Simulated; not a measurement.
# What HF and r²SCAN cost for GaGeHOF

GaGeHOF has 5 atoms, and is taken here as neutral and with spin multiplicity 2. A run at the r²SCAN-D4/def2-SVP level (97 basis functions) finished in 1.8 s, on 2 threads of an Intel Xeon 6975P-C (Granite Rapids). Every run below took under ten seconds.

Neighbour distances: Ge–F 1.85 Å, Ge–O 1.74 Å, Ga–O 1.81 Å. No bond of normal length joins GaGeOF and H, which come within 1.92 Å. Single points, run with an electronic-structure code. Settings: unrestricted. Hardware for each run: 2 threads of an Intel Xeon 6975P-C (Granite Rapids).

| Method | Basis | Energy (hartree) | Wall time | Notes |
| --- | --- | --- | --- | --- |
| r²SCAN-D4 | def2-SVP (97 functions) | −4176.82612 | 1.8 s | no search from other starts |
| HF | STO-3G (47 functions) | −4125.15800 | 7.8 s |  |

No ratio is drawn from the two times, since the runs differ in settings.

The r²SCAN-D4/def2-SVP run was launched with `dft run input.yaml --threads 2 --pin off --max-ram 4350MiB --events-out events.jsonl --progress --plain --runs-dir runs`.

Each time is the wall time of a single run on a shared host, where other jobs can slow it. The program was a development build of December 2026, and later builds may differ in speed. Unless noted, its times include a search for a lower state from other starts. Results belong to these settings; their convergence is not shown here.
